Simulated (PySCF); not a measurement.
# Timings for AlH2Cl2: CAM-B3LYP and PBE0

AlH2Cl2 has 5 atoms, and is taken here with a charge of +3 and with spin multiplicity 1. An NMR calculation at the PBE0/pcSseg-2 level (157 basis functions) needed 10 s in PySCF, on 1 thread of an Arm Neoverse V1. Every run below took under a minute.

Neighbour distances: Al–Cl 2.22 Å, Cl–H 1.36 Å. TDDFT calculation with polarisability, computed with PySCF 2.14.0 (with in-house routines). Settings: def2-SVPD (94 functions); density fitting. CAM-B3LYP (6 singlets and 2 triplets) took 3.8 s on 1 thread of an Arm Neoverse V1. Result: lowest singlet excitation 4.50 eV, HOMO–LUMO gap 8.28 eV.

The geometry is the same as above. NMR calculation with field gradients, computed with PySCF 2.14.0 (with in-house routines). Settings: pcSseg-2 (157 functions); density fitting. PBE0 took 10 s on 1 thread of an Arm Neoverse V1. Result: mean H shielding 20.27 ppm, HOMO–LUMO gap 5.88 eV.

Times are wall-clock times, each measured once on a host shared with other jobs, which makes it rough. Results belong to these settings; their convergence is not shown here.
